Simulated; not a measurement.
# The cost of calculations on C2H12InNSi

C2H12InNSi (SMILES C[SiH2][NH+](C)[InH3-]) has 17 atoms, and is taken here as neutral and with spin multiplicity 1. A run at the r²SCAN-D4/def2-SVP level (146 basis functions) finished in 4.5 s, on 2 threads of an Arm Neoverse V2.

Neighbour distances include: In–N 2.34 Å, Si–N 1.78 Å, Si–C 1.90 Å, C–N 1.46 Å. Single points, computed with an electronic-structure code. Each one ran with 2 threads of an Arm Neoverse V2.

| Method | Basis | Energy (hartree) | HOMO–LUMO gap (eV) | Wall time | Notes |
| --- | --- | --- | --- | --- | --- |
| r²SCAN-D4 | def2-SVP (146 functions) | −617.56268 | 5.79 | 4.5 s | no search from other starts; core potential |
| HF | STO-3G (63 functions) | −6104.06579 | – | 0.72 s |  |

No ratio is drawn from the two times, since the runs differ in settings.

The r²SCAN-D4/def2-SVP run was launched with `dft run input.yaml --threads 2 --pin off --max-ram 6090MiB --events-out events.jsonl --progress --plain --runs-dir runs`.

Times are wall-clock times, each measured once on a shared host, where other jobs can slow it. The program was a development build of December 2026, and later builds may differ in speed. Unless noted, its times include a search for a lower state from other starts. The results hold for the settings shown, and need not be converged.
